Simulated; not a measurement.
# What PBEsol and HSE06 cost for In5Al3P8

The system is a periodic cell of composition In5Al3P8. A run at the HSE06 level (64 atoms, 1×1×1 k mesh) took 73 s, on one NVIDIA H100 GPU and 2 threads of an AMD EPYC 7R13 (Zen 3). Every run below took under five minutes.

Cell: 64 atoms, space group P1, edges of 11.437 Å, angles of 90°, 23.38 Å³ per atom. Single point with forces, populations and analysis of states, computed with an electronic-structure code. Settings: plane waves to 420 eV with PAW; a 1×1×1 k mesh; no spin polarisation. HSE06 took 73 s on one NVIDIA H100 GPU and 2 threads of an AMD EPYC 7R13 (Zen 3). Result: gap 2.24 eV, largest force 0.082 eV/Å.

Starting cell: 64 atoms, space group P1, edges of 11.446 Å, angles of 90°, 23.43 Å³ per atom. Relaxation of the atoms and part of the cell, run with an electronic-structure code. Further output: populations. Settings: plane waves to 420 eV with PAW; a 1×1×1 shifted k mesh; no spin polarisation; symmetry off. PBEsol took 31 s on one NVIDIA H100 GPU and 2 threads of an AMD EPYC 7R13 (Zen 3). Result: relaxed volume 23.38 Å³/atom, gap 1.97 eV.

The HSE06 run was launched with `dft run in.yaml --threads 2 --pin off --max-ram 20900MiB --runs-dir r --events-out ev --progress --plain --backend cuda --devices 0, --max-vram 18GiB`.

Times are wall-clock times, each measured once on a shared host, where other jobs can slow it. Other jobs may have used the GPU too. The times of the program are those of a development build of December 2026. Gaps are read on the k mesh, which can miss the band edges. The results hold for the settings shown, and need not be converged.
